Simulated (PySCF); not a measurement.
# ScClF2 at 6 levels of theory: results, times and hardware

ScClF2 (SMILES [F][Sc]([F])[Cl]) has 4 atoms, and is taken here as neutral and with spin multiplicity 1. A run at the CCSD(T)/def2-SVP level (77 basis functions) needed 35 s in PySCF, on 1 thread of an Intel Xeon at 2.5 GHz (Skylake/Cascade Lake). Every run below took under five minutes.

Neighbour distances: Sc–Cl 2.30 Å, Sc–F 1.82 to 1.83 Å. Single points, computed with PySCF 2.14.0. Each run used 1 thread of an Intel Xeon at 2.5 GHz (Skylake/Cascade Lake).

| Method | Basis | Energy (hartree) | Correlation energy (hartree) | HOMO–LUMO gap (eV) | Dipole (D) | Wall time | Notes |
| --- | --- | --- | --- | --- | --- | --- | --- |
| BLYP | aug-cc-pVDZ (132 functions) | −1420.91392 | – | 3.85 | 0.54 | 3.6 min | also forces |
| HF | def2-SVP (77 functions) | −1418.00491 | – | 12.65 | 0.43 | 13 s | also forces |
| B3LYP | 6-31G* (80 functions) | −1420.79670 | – | 5.75 | 1.21 | 61 s | also forces |
| PBE0 | def2-SVP (77 functions) | −1419.91867 | – | 6.28 | 0.63 | 43 s | also forces |
| MP2 | def2-SVP (77 functions) | −1418.72530 | −0.72039 | – | – | 29 s | 12 frozen orbitals; also forces |
| CCSD(T) | def2-SVP (77 functions) | −1418.76226 | −0.75735 | – | – | 35 s | 12 frozen orbitals |

On like hardware and at like settings, PBE0/def2-SVP took about 3.2 times as long as HF/def2-SVP. No ratio to HF/def2-SVP is drawn for B3LYP/6-31G*, MP2/def2-SVP or CCSD(T)/def2-SVP, because of different settings or possibly different loads on the hosts. MP2/def2-SVP gives 95 % of the correlation energy of CCSD(T)/def2-SVP.

The CCSD(T)/def2-SVP run was launched with `OMP_NUM_THREADS=1 python run.py`.

Times are wall-clock times, each measured once on a host shared with other jobs, which makes it rough. The results hold for the settings shown, and need not be converged.
